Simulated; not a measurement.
How long does HSE06 take for Cs2NaVO4?

The system is a crystal of composition Cs2NaVO4. A run at the HSE06 level (16 atoms, 4×4×2 k mesh) finished in 3.3 min, on one NVIDIA H100 GPU and 2 threads of an AMD EPYC 7R13 (Zen 3).

Cell: 16 atoms, space group P2_1/m, edges of 6.054, 6.164 and 8.319 Å, angles of 90°, 93° and 90°, 19.37 Å³ per atom. Single points with forces, stress and bands on a path, run with an electronic-structure code. Settings: no spin polarisation. Each run used one NVIDIA H100 GPU and 2 threads of an AMD EPYC 7R13 (Zen 3).

Method  Basis        k mesh  Gap (eV)  Pressure (GPa)  Largest force (eV/Å)  Wall time
PBE     PAW, 420 eV  4×4×4   3.99      2.3             0.449                 6.1 s
r²SCAN  PAW, 500 eV  4×4×4   4.38      0.0             0.003                 20 s
HSE06   PAW, 420 eV  4×4×2   5.58      −0.5            0.559                 3.3 min
PBE0    PAW, 420 eV  4×4×2   6.35      −0.6            0.563                 3.5 min

No ratio to PBE is drawn for r²SCAN, HSE06 or PBE0, since the runs differ in settings.

Starting cell: 16 atoms, space group P2_1/m, edges of 6.182, 6.268 and 8.411 Å, angles of 90°, 93.4° and 90°, 20.33 Å³ per atom. Relaxation of cell and atoms, run with an electronic-structure code. Further output: fields on a grid. Settings: plane waves to 500 eV with PAW; a 4×4×4 k mesh; no spin polarisation. r²SCAN took 80 s on one NVIDIA H100 GPU and 2 threads of an AMD EPYC 7R13 (Zen 3). Result: relaxed volume 19.37 Å³/atom, gap 4.38 eV.

Each time is the wall time of a single run on a host shared with other jobs, which makes it rough. Other jobs may have used the GPU too. The times of the program are those of a development build of December 2026. Gaps are read on the k mesh, which can miss the band edges. Results belong to these settings; their convergence is not shown here.
